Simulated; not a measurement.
# How long does CCSD(T) take for C3H2P?

C3H2P (SMILES C=C=C=[P-]) has 6 atoms, and is taken here with a charge of −1 and with spin multiplicity 1. A run at the CCSD(T)/def2-SVPD level (100 basis functions) needed 28 s, on 1 thread of an Intel Xeon at 2.5 GHz (Skylake/Cascade Lake). Every run below took under a minute.

Neighbour distances: C–P 1.62 Å, C–C 1.32 to 1.34 Å, C–H 1.10 to 1.11 Å. Single points, run with an electronic-structure code. Each run used 1 thread of an Intel Xeon at 2.5 GHz (Skylake/Cascade Lake).

| Method | Basis | Energy (hartree) | Correlation energy (hartree) | HOMO–LUMO gap (eV) | Wall time | Notes |
| --- | --- | --- | --- | --- | --- | --- |
| PBE0 | def2-TZVPD (172 functions) | −456.58242 | – | 2.65 | 11 s | also forces |
| MP2 | def2-TZVPPD (193 functions) | −456.08020 | −0.62691 | – | 19 s | 8 frozen orbitals |
| CCSD(T) | def2-SVPD (100 functions) | −455.80167 | −0.59346 | – | 28 s | 8 frozen orbitals |

No ratio to PBE0/def2-TZVPD is drawn for MP2/def2-TZVPPD or CCSD(T)/def2-SVPD, since the runs differ in settings. The highest filled level lies above zero in at least one run, where the extra charge is then held only by the finite basis.

Another geometry was used too. Neighbour distances: C–P 1.63 Å, C–C 1.27 to 1.32 Å, C–H 1.09 Å. Single point, computed with an electronic-structure code. Settings: def2-SVPD (100 functions); no search from other starts. r²SCAN-D4 took 3.6 s on 1 thread of an Intel Xeon at 2.5 GHz (Skylake/Cascade Lake). Result: energy −456.52046 hartree.

The CCSD(T)/def2-SVPD run was launched with `dft run input.yaml --threads 1 --pin off --max-ram 2610MiB --events-out events.jsonl --progress --plain --runs-dir runs`.

Times are wall-clock times, each measured once on a host shared with other jobs, which makes it rough. The times of the program are those of a development build of December 2026. Unless noted, its times include a search for a lower state from other starts. Results belong to these settings; their convergence is not shown here.
